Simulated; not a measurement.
How long does r²SCAN take for C4H3F3S?

C4H3F3S (SMILES CC(=S)C(F)=C(F)F) has 11 atoms, and is taken here as neutral and with spin multiplicity 1. A run at the r²SCAN-D4/def2-SVP level (131 basis functions) finished in 1.8 s, on 4 threads of an Arm Neoverse V1.

Neighbour distances: C–S 1.63 Å, C–F 1.31 to 1.35 Å, C–C 1.34 to 1.49 Å, C–H 1.09 Å. Single points, computed with an electronic-structure code. Hardware for each run: 4 threads of an Arm Neoverse V1.

Method     Basis                     Energy (hartree)  Wall time  Notes
r²SCAN-D4  def2-SVP (131 functions)  −851.18663        1.8 s      no search from other starts
HF         STO-3G (47 functions)     −838.57546        0.20 s

No ratio is drawn from the two times, since the runs differ in settings.

The r²SCAN-D4/def2-SVP run was launched with:
    dft run input.yaml --threads 4 --pin off --max-ram 7830MiB --events-out events.jsonl --progress --plain --runs-dir runs

Each time is the wall time of a single run on a host shared with other jobs, which makes it rough. The program was a development build of December 2026, and later builds may differ in speed. Unless noted, its times include a search for a lower state from other starts. Results belong to these settings; their convergence is not shown here.
